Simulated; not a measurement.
How long does r²SCAN take for La2Pb3Sn3?

The system is a crystal of composition La2Pb3Sn3. A run at the r²SCAN level (8 atoms, 8×8×4 k mesh) took 27 min, on 2 threads of an Arm Neoverse N1.

Cell: 8 atoms, space group Pmmm, edges of 4.877, 4.887 and 9.748 Å, angles of 90°, 29.04 Å³ per atom. Single points with forces and stress, run with an electronic-structure code. Settings: an 8×8×4 k mesh; no spin polarisation. Hardware for each run: 2 threads of an Arm Neoverse N1.

Method  Basis        Gap (eV)  Pressure (GPa)  Largest force (eV/Å)  Wall time  Notes
PBE     PAW, 420 eV  none      0.7             0.019                 2.0 min    also Bader charges and fields on a grid
PBEsol  PAW, 420 eV  none      −2.3            0.021                 1.8 min    also Bader charges and fields on a grid
r²SCAN  PAW, 500 eV  none      0.0             0.013                 27 min     also analysis of states

No ratio to PBE is drawn for r²SCAN, since the runs differ in settings.

The r²SCAN run was launched with:
    dft run input.yaml --threads 2 --pin off --max-ram 5120MiB --backend cpu --events-out ev --progress --plain --runs-dir out

Times are wall-clock times, each measured once on a shared host, where other jobs can slow it. The program was a development build of December 2026, and later builds may differ in speed. Results belong to these settings; their convergence is not shown here.
